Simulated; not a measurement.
# WCo4 at 3 levels of theory: results, times and hardware

WCo4 has 5 atoms, and is taken here as neutral and with spin multiplicity 5, which need not be its ground state. A run at the PBE0-D4/def2-TZVP level (220 basis functions) finished in 2.8 min, on 4 threads of an Arm Neoverse V2, building on an earlier run. Every run below took under five minutes.

Neighbour distances: W–Co 2.13 to 3.01 Å, Co–Co 2.16 to 2.40 Å. Single points, run with an electronic-structure code. Settings: def2-TZVP (220 functions); unrestricted; no search from other starts; core potential; started from an earlier run. Hardware for each run: 4 threads of an Arm Neoverse V2.
- PBE-D4: 21 s; energy −5597.37879 hartree
- r²SCAN-D4: 2.2 min; energy −5598.15396 hartree
- PBE0-D4: 2.8 min; energy −5597.12853 hartree

No ratio to PBE-D4 is drawn for r²SCAN-D4 or PBE0-D4, because of a start from an earlier run. ⟨S²⟩ of the unrestricted determinant reaches 9.21, against 6.00 for a pure spin state.

The PBE0-D4 run was launched with `dft run in.yaml --threads 4 --pin off --events-out ev --progress --plain --max-ram 4787MiB`.

Times are wall-clock times, each measured once on a host shared with other jobs, which makes it rough. The program was a development build of December 2026, and later builds may differ in speed. The results hold for the settings shown, and need not be converged.
